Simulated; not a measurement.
Timings for BSiH5O2: LDA, CCSD(T) and more

BSiH5O2 (SMILES OB(O)[SiH3]) has 9 atoms, and is taken here as neutral and with spin multiplicity 1. A run at the CCSD(T)/def2-TZVPP level (205 basis functions) needed 83 s, on 2 threads of an Arm Neoverse V2. Every run below took under five minutes.

Neighbour distances: B–Si 2.03 Å, B–O 1.36 Å, Si–H 1.49 Å, O–H 0.96 Å. Single points, run with an electronic-structure code. Hardware for each run: 2 threads of an Arm Neoverse V2.

Method        Basis                       Energy (hartree)  Correlation energy (hartree)  HOMO–LUMO gap (eV)  Dipole (D)  Wall time  Notes
LDA           def2-TZVPP (205 functions)  −465.42542        –                             5.98                –           1.3 s
revPBE-D4     def2-TZVPP (205 functions)  −467.86985        –                             6.19                –           2.1 s
B97M-V        def2-TZVPP (205 functions)  −467.86359        –                             6.66                –           10 s
r²SCAN-D4     def2-TZVPP (205 functions)  −467.85530        –                             6.68                3.31        5.5 s      also forces
CAM-B3LYP-D4  def2-TZVPP (205 functions)  −467.92212        –                             10.63               –           3.4 s
HSE06-D4      def2-TZVPP (205 functions)  −467.64100        –                             7.54                –           3.2 s
PBE0-D4       def2-TZVPP (205 functions)  −467.65668        –                             8.32                –           3.2 s
B2PLYP        def2-TZVPP (205 functions)  −467.72973        –                             –                   –           5.0 s      8 frozen orbitals
MP2           def2-QZVPP (391 functions)  −467.21584        −0.76049                      –                   –           19 s       8 frozen orbitals
RPA@PBE       def2-TZVPP (205 functions)  −467.54753        −1.16099                      –                   –           5.5 s      8 frozen orbitals
CCSD(T)       def2-TZVPP (205 functions)  −467.20273        −0.76490                      –                   –           83 s       8 frozen orbitals

With matching settings and hardware, B2PLYP/def2-TZVPP took about 3.9 times as long as LDA/def2-TZVPP, RPA@PBE/def2-TZVPP about 4.2 times and CCSD(T)/def2-TZVPP about 64 times. No ratio to LDA/def2-TZVPP is drawn for r²SCAN-D4/def2-TZVPP or MP2/def2-QZVPP, since the runs differ in settings.

The CCSD(T)/def2-TZVPP run was launched with:
    dft run in.yaml --threads 2 --pin off --events-out ev --progress --plain --max-ram 4352MiB

Each time is the wall time of a single run on a shared host, where other jobs can slow it. The times of the program are those of a development build of December 2026. Unless noted, its times include a search for a lower state from other starts. The results hold for the settings shown, and need not be converged.
